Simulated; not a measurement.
# C2FO: results and run times by method

C2FO has 4 atoms, and is taken here with a charge of −1 and with spin multiplicity 3, which need not be its ground state. A run at the r²SCAN-D4/def2-SVPD level (86 basis functions) took 4.2 s, on 1 thread of an Intel Xeon at 2.5 GHz (Skylake/Cascade Lake). Every run below took under ten seconds.

Neighbour distances: C–O 1.21 Å, C–C 1.29 Å. No bond of normal length joins C2O and F, which come within 1.99 Å. Single points, run with an electronic-structure code. Settings: unrestricted. Hardware for each run: 1 thread of an Intel Xeon at 2.5 GHz (Skylake/Cascade Lake).
- r²SCAN-D4 (def2-SVPD, 86 functions; no search from other starts): 4.2 s; energy −250.85317 hartree
- HF (STO-3G, 20 functions): 1.4 s; energy −246.31805 hartree

No cost ratio is given, since the runs differ in settings. ⟨S²⟩ of the unrestricted determinant reaches 2.18, against 2.00 for a pure spin state.

The r²SCAN-D4/def2-SVPD run was launched with `dft run input.yaml --threads 1 --pin off --max-ram 2610MiB --events-out events.jsonl --progress --plain --runs-dir runs`.

Times are wall-clock times, each measured once on a host shared with other jobs, which makes it rough. The program was a development build of December 2026, and later builds may differ in speed. Unless noted, its times include a search for a lower state from other starts. The results hold for the settings shown, and need not be converged.
